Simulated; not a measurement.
# The cost of calculations on LaYAs2

The system is a crystal of composition LaYAs2. A run at the HSE06 level (4 atoms, 4×4×4 k mesh) took 2.6 min, on 2 threads of an Arm Neoverse V1.

Cell: 4 atoms, space group P4/mmm, edges of 4.264, 4.264 and 6.015 Å, angles of 90°, 27.35 Å³ per atom. Single points with forces, stress and bands on a path, computed with an electronic-structure code. Settings: no spin polarisation. Hardware for each run: 2 threads of an Arm Neoverse V1.

| Method | Basis | k mesh | Gap (eV) | Pressure (GPa) | Wall time | Notes |
| --- | --- | --- | --- | --- | --- | --- |
| PBE | PAW, 420 eV | 6×6×4 | none | −0.1 | 7.4 s | also fields on a grid |
| r²SCAN | PAW, 500 eV | 6×6×4 | none | 0.0 | 10 s |  |
| HSE06 | PAW, 420 eV | 4×4×4 | none | −0.6 | 2.6 min |  |

No ratio to PBE is drawn for r²SCAN or HSE06, since the runs differ in settings.

Starting cell: 4 atoms, space group P4/mmm, edges of 4.264, 4.264 and 6.009 Å, angles of 90°, 27.31 Å³ per atom. Relaxation of cell and atoms, run with an electronic-structure code. Settings: plane waves to 500 eV with PAW; a 6×6×4 k mesh; no spin polarisation. r²SCAN took 27 s on 2 threads of an Arm Neoverse V1. Result: relaxed volume 27.35 Å³/atom, no gap.

The HSE06 run was launched with `dft run input.yaml --threads 2 --pin off --max-ram 2211MiB --backend cpu --events-out ev --progress --plain --runs-dir out`.

Each time is the wall time of a single run on a host shared with other jobs, which makes it rough. The program was a development build of December 2026, and later builds may differ in speed. Results belong to these settings; their convergence is not shown here.
